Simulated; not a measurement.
# What PBE and r²SCAN cost for Li3Nb3TeO12

The system is a periodic cell of composition Li3Nb3TeO12. A run at the r²SCAN level (19 atoms, 5×4×3 k mesh) took 2.0 min, on 1 thread of an Intel Xeon 6975P-C (Granite Rapids). Every run below took under five minutes.

Cell: 19 atoms, space group P1, edges of 5.208, 5.509 and 7.641 Å, angles of 94.7°, 90.2° and 90°, 11.50 Å³ per atom. Single points with forces, stress, populations and field gradients, run with an electronic-structure code. Settings: a 5×4×3 k mesh; no spin polarisation. Each run used 1 thread of an Intel Xeon 6975P-C (Granite Rapids).

| Method | Basis | Gap (eV) | Pressure (GPa) | Largest force (eV/Å) | Wall time | Notes |
| --- | --- | --- | --- | --- | --- | --- |
| PBE | PAW, 420 eV | 2.28 | −4.2 | 0.585 | 52 s |  |
| r²SCAN | PAW, 500 eV | 2.71 | −9.4 | 0.777 | 2.0 min | also fields on a grid |

No ratio is drawn from the two times, since the runs differ in settings. The forces show that the atoms are well away from equilibrium.

The r²SCAN run was launched with `dft run input.yaml --threads 1 --pin off --max-ram 2560MiB --backend cpu --events-out ev --progress --plain --runs-dir out`.

Each time is the wall time of a single run on a shared host, where other jobs can slow it. The program was a development build of December 2026, and later builds may differ in speed. Gaps are read on the k mesh, which can miss the band edges. The results hold for the settings shown, and need not be converged.
